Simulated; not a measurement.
CH3ClFInSn at 4 levels of theory: results, times and hardware

CH3ClFInSn has 8 atoms, and is taken here as neutral and with spin multiplicity 1. A run at the CCSD(T)/def2-SVP level (113 basis functions) took 19 s, on 2 threads of an Intel Xeon at 2.7 GHz. Every run below took under a minute.

Neighbour distances include: Sn–Cl 2.62 Å, In–Cl 2.72 Å, Sn–F 2.14 Å, In–F 2.22 Å. Single points, computed with an electronic-structure code. Settings: core potential. Each one ran with 2 threads of an Intel Xeon at 2.7 GHz.

Method   Basis                       Energy (hartree)  Correlation energy (hartree)  HOMO–LUMO gap (eV)  Dipole (D)  Wall time  Notes
PBE0     def2-SVPD (158 functions)   −1004.01422       –                             4.57                1.70        6.9 s      also forces
MP2      def2-TZVPP (246 functions)  −1002.55183       −1.21006                      –                   –           15 s       15 frozen orbitals
CCSD(T)  def2-SVP (113 functions)    −1001.70188       −0.69517                      –                   –           19 s       15 frozen orbitals

No ratio to PBE0/def2-SVPD is drawn for MP2/def2-TZVPP or CCSD(T)/def2-SVP, since the runs differ in settings.

Another geometry was used too. Neighbour distances include: Sn–Cl 2.51 Å, In–Cl 2.73 Å, Sn–F 2.38 Å, In–F 2.38 Å. Single point, run with an electronic-structure code. Settings: def2-SVP (113 functions); no search from other starts; core potential. r²SCAN-D4 took 2.4 s on 2 threads of an Intel Xeon at 2.7 GHz. Result: energy −1004.32894 hartree.

The CCSD(T)/def2-SVP run was launched with:
    dft run input.yaml --threads 2 --pin off --max-ram 4350MiB --events-out events.jsonl --progress --plain --runs-dir runs

Times are wall-clock times, each measured once on a shared host, where other jobs can slow it. The times of the program are those of a development build of December 2026. Unless noted, its times include a search for a lower state from other starts. Results belong to these settings; their convergence is not shown here.
